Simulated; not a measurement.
# Timings for CuSe5: PBE, PBE0 and more

CuSe5 has 6 atoms, and is taken here with a charge of +1 and with spin multiplicity 1. A run at the PBE0-D4/def2-TZVP level (285 basis functions) finished in 17 s, on 4 threads of an Arm Neoverse V2. Every run below took under a minute.

Neighbour distances: Se–Se 2.37 to 2.38 Å, Cu–Se 2.27 Å. Single points, computed with an electronic-structure code. Settings: def2-TZVP (285 functions); no search from other starts. Each run used 4 threads of an Arm Neoverse V2.

| Method | Energy (hartree) | HOMO–LUMO gap (eV) | Wall time | Notes |
| --- | --- | --- | --- | --- |
| PBE-D4 | −13646.16648 | 0.41 | 6.0 s | started from an earlier run |
| r²SCAN-D4 | −13648.10326 | 0.46 | 14 s | started from an earlier run |
| PBE0-D4 | −13646.49425 | 1.41 | 17 s |  |

No ratio to PBE-D4 is drawn for r²SCAN-D4 or PBE0-D4, because of different settings or a start from an earlier run.

The PBE0-D4 run was launched with `dft run in.yaml --threads 4 --pin off --events-out ev --progress --plain --max-ram 4787MiB`.

Times are wall-clock times, each measured once on a shared host, where other jobs can slow it. The times of the program are those of a development build of December 2026. Results belong to these settings; their convergence is not shown here.
